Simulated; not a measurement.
# What PBE and CCSDT(Q) cost for GaN2H

GaN2H has 4 atoms, and is taken here with a charge of +1 and with spin multiplicity 4, which need not be its ground state. A run at the CCSDT(Q)/cc-pVTZ level (117 basis functions) needed 98 s, on one NVIDIA H100 GPU and 2 threads of an AMD EPYC 7R13 (Zen 3).

Neighbour distances: Ga–N 1.97 Å, N–N 1.12 Å, Ga–H 1.58 Å. Single points, run with an electronic-structure code.

| Method | Basis | Energy (hartree) | Correlation energy (hartree) | Wall time | Hardware | Notes |
| --- | --- | --- | --- | --- | --- | --- |
| BLYP | cc-pVTZ (117 functions) | −2034.56860 | – | 5.5 s | 1 × NVIDIA H100 + 2 threads, AMD EPYC 7R13 (Zen 3) | unrestricted |
| PBE | cc-pVTZ (117 functions) | −2034.09896 | – | 12 s | 1 × NVIDIA H100 + 2 threads, AMD EPYC 7R13 (Zen 3) | unrestricted |
| r²SCAN | cc-pVTZ (117 functions) | −2034.44310 | – | 6.0 s | 1 × NVIDIA H100 + 2 threads, AMD EPYC 7R13 (Zen 3) | unrestricted; also forces |
| HF | cc-pVTZ (117 functions) | −2032.35631 | – | 22 s | 1 thread, AMD EPYC 7R13 (Zen 3) | unrestricted |
| B3LYP | cc-pVTZ (117 functions) | −2034.54788 | – | 2.9 s | 1 × NVIDIA H100 + 2 threads, AMD EPYC 7R13 (Zen 3) | unrestricted |
| PBE0 | cc-pVTZ (117 functions) | −2034.12552 | – | 3.6 s | 1 × NVIDIA H100 + 2 threads, AMD EPYC 7R13 (Zen 3) | unrestricted; also forces |
| ωB97M-V | cc-pVTZ (117 functions) | −2034.35978 | – | 7.0 s | 1 × NVIDIA H100 + 2 threads, AMD EPYC 7R13 (Zen 3) | unrestricted; also forces |
| B2PLYP | cc-pVTZ (117 functions) | −2034.01498 | – | 4.8 s | 1 × NVIDIA H100 + 2 threads, AMD EPYC 7R13 (Zen 3) | 16 frozen orbitals; unrestricted |
| RPA@PBE | cc-pVTZ (117 functions) | −2032.95460 | −0.69790 | 9.5 s | 1 × NVIDIA H100 + 2 threads, AMD EPYC 7R13 (Zen 3) | 16 frozen orbitals; unrestricted |
| CCSD(T) | 6-31G* (67 functions) | −2032.34069 | −0.35169 | 51 s | 1 thread, Arm Neoverse V2 | 16 frozen orbitals; unrestricted |
| CCSDT | STO-3G (29 functions) | −2023.74658 | −0.19309 | 15 s | 1 thread, Arm Neoverse V2 | 11 frozen orbitals; restricted open-shell; scalar-relativistic |
| CCSDT(Q) | cc-pVTZ (117 functions) | −2032.77956 | −0.42322 | 98 s | 1 × NVIDIA H100 + 2 threads, AMD EPYC 7R13 (Zen 3) | 16 frozen orbitals; unrestricted |

No ratio to PBE/cc-pVTZ is drawn for the higher levels, because of different hardware or settings or searches for a lower state.

The CCSDT(Q)/cc-pVTZ run was launched with `dft run in.yaml --threads 2 --pin off --events-out ev --progress --plain --max-ram 24576MiB --backend cuda --devices 0, --max-vram 18GiB`.

Each time is the wall time of a single run on a host shared with other jobs, which makes it rough. Other jobs may have used the GPU too. The program was a development build of December 2026, and later builds may differ in speed. Unless noted, its times include a search for a lower state from other starts. Results belong to these settings; their convergence is not shown here.
